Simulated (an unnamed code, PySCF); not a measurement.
The cost of calculations on C3H9NSi

C3H9NSi (SMILES C=N[SiH2]CC) has 14 atoms, and is taken here as neutral and with spin multiplicity 1. An NMR calculation at the PBE0/pcSseg-1 level (137 basis functions) finished in PySCF.

Neighbour distances include: Si–N 1.72 Å, Si–C 1.90 Å, C–N 1.25 Å, C–C 1.52 Å. Single points, run with the unnamed code. Each run used 2 threads of an Intel Xeon at 2.7 GHz.

Method     Basis                     Energy (hartree)  Wall time  Notes
r²SCAN-D4  def2-SVP (119 functions)  −463.61062        2.5 s      no search from other starts
HF         STO-3G (38 functions)     −456.78607        0.39 s

No ratio is drawn from the two times, since the runs differ in settings.

Neighbour distances include: Si–N 1.72 Å, Si–C 1.90 Å, C–N 1.25 Å, C–C 1.52 Å. NMR calculation with field gradients, run with PySCF 2.14.0 (with in-house routines). Settings: pcSseg-1 (137 functions); density fitting; PBE0. Result: mean C shielding 122.3 ppm, mean H shielding 28.02 ppm, HOMO–LUMO gap 6.15 eV.

The r²SCAN-D4/def2-SVP run was launched with:
    dft run input.yaml --threads 2 --pin off --max-ram 4350MiB --events-out events.jsonl --progress --plain --runs-dir runs

Times are wall-clock times, each measured once on a shared host, where other jobs can slow it. The unnamed code was a development build of December 2026, and later builds may differ in speed. Unless noted, its times include a search for a lower state from other starts. Results belong to these settings; their convergence is not shown here.
